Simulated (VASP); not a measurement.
# InO2 at 2 levels of theory: results, times and hardware

The system is a crystal of composition InO2. A run at the r²SCAN level (6 atoms, 5×5×5 k mesh) needed 10 min in VASP, with 1 MPI rank on an AMD EPYC (Zen 5).

Cell: 6 atoms, space group I-42d, edges of 4.308, 4.308 and 4.708 Å, angles of 62.8°, 62.8° and 90°, 11.10 Å³ per atom. Single points with forces and stress, computed with VASP 6.6.1. Settings: a 5×5×5 k mesh. Each one ran with 1 MPI rank on an AMD EPYC (Zen 5).
- revPBE (plane waves to 600 eV with PAW (In_d, O); spin-polarised; also populations): 6.7 min; no gap, pressure 170.6 GPa, largest force 14.609 eV/Å, net moment 0.08 μB
- r²SCAN (plane waves to 660 eV with PAW (In_d, O); no spin polarisation; symmetry off; also fields on a grid): 10 min; no gap, pressure 165.1 GPa, largest force 14.511 eV/Å

No ratio is drawn from the two times, since the runs differ in settings. The forces show that the atoms are well away from equilibrium. The time of r²SCAN includes a first step with PBE, which took 2.3 min.

Each step of the r²SCAN run was launched with `mpirun -np 1 vasp_std > vasp.out`.

Each time is the wall time of a single run on a host shared with other jobs, which makes it rough. The results hold for the settings shown, and need not be converged.
